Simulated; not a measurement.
# The cost of calculations on BGe2H4F

BGe2H4F (SMILES F[BH][Ge][GeH3]) has 8 atoms, and is taken here as neutral and with spin multiplicity 1. A run at the CCSD(T)/def2-SVP level (112 basis functions) needed 8.4 s, on 2 threads of an Intel Xeon 6975P-C (Granite Rapids). Every run below took under ten seconds.

Neighbour distances include: Ge–Ge 2.53 Å, B–Ge 2.10 Å, B–F 1.33 Å, Ge–H 1.55 to 1.56 Å. Single points, run with an electronic-structure code. Hardware for each run: 2 threads of an Intel Xeon 6975P-C (Granite Rapids).
- PBE0 (def2-TZVPD, 221 functions; also forces): 5.4 s; energy −4280.50089 hartree, HOMO–LUMO gap 3.40 eV, dipole 0.96 D
- MP2 (def2-TZVPP, 214 functions; 20 frozen orbitals): 4.2 s; energy −4278.08075 hartree, correlation energy −0.83672 hartree
- CCSD(T) (def2-SVP, 112 functions; 20 frozen orbitals): 8.4 s; energy −4277.31513 hartree, correlation energy −0.75518 hartree

No ratio to PBE0/def2-TZVPD is drawn for MP2/def2-TZVPP or CCSD(T)/def2-SVP, since the runs differ in settings.

The CCSD(T)/def2-SVP run was launched with `dft run input.yaml --threads 2 --pin off --max-ram 4350MiB --events-out events.jsonl --progress --plain --runs-dir runs`.

Times are wall-clock times, each measured once on a shared host, where other jobs can slow it. The times of the program are those of a development build of December 2026. Unless noted, its times include a search for a lower state from other starts. Results belong to these settings; their convergence is not shown here.
